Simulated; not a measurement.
# The cost of calculations on C3H5AlF4

C3H5AlF4 (SMILES FC(F)(F)[CH2][AlH-]1[CH2][F+]1) has 13 atoms, and is taken here as neutral and with spin multiplicity 1. A run at the CCSD(T)/def2-SVP level (141 basis functions) took 2.2 min, on 2 threads of an AMD EPYC (Zen 3).

Neighbour distances include: Al–F 2.11 Å, Al–C 1.96 to 2.01 Å, C–F 1.34 to 1.51 Å, C–C 1.49 Å. Single points, computed with an electronic-structure code. Each one ran with 2 threads of an AMD EPYC (Zen 3).
- MP2 (def2-TZVPP, 329 functions; 12 frozen orbitals): 34 s; energy −757.98398 hartree, correlation energy −1.57755 hartree
- CCSD(T) (def2-SVP, 141 functions; 12 frozen orbitals): 2.2 min; energy −756.98240 hartree, correlation energy −1.28985 hartree

No ratio is drawn from the two times, since the runs differ in settings.

Another geometry was used too. Neighbour distances include: Al–F 1.88 Å, Al–C 1.99 to 2.03 Å, C–F 1.34 to 1.52 Å, C–C 1.49 Å. Single point, run with an electronic-structure code. Settings: def2-SVP (141 functions); no search from other starts. r²SCAN-D4 took 6.6 s on 2 threads of an AMD EPYC (Zen 3). Result: energy −758.38476 hartree, HOMO–LUMO gap 6.41 eV.

The CCSD(T)/def2-SVP run was launched with `dft run input.yaml --threads 2 --pin off --max-ram 5220MiB --events-out events.jsonl --progress --plain --runs-dir runs`.

Times are wall-clock times, each measured once on a shared host, where other jobs can slow it. The times of the program are those of a development build of December 2026. Unless noted, its times include a search for a lower state from other starts. Results belong to these settings; their convergence is not shown here.
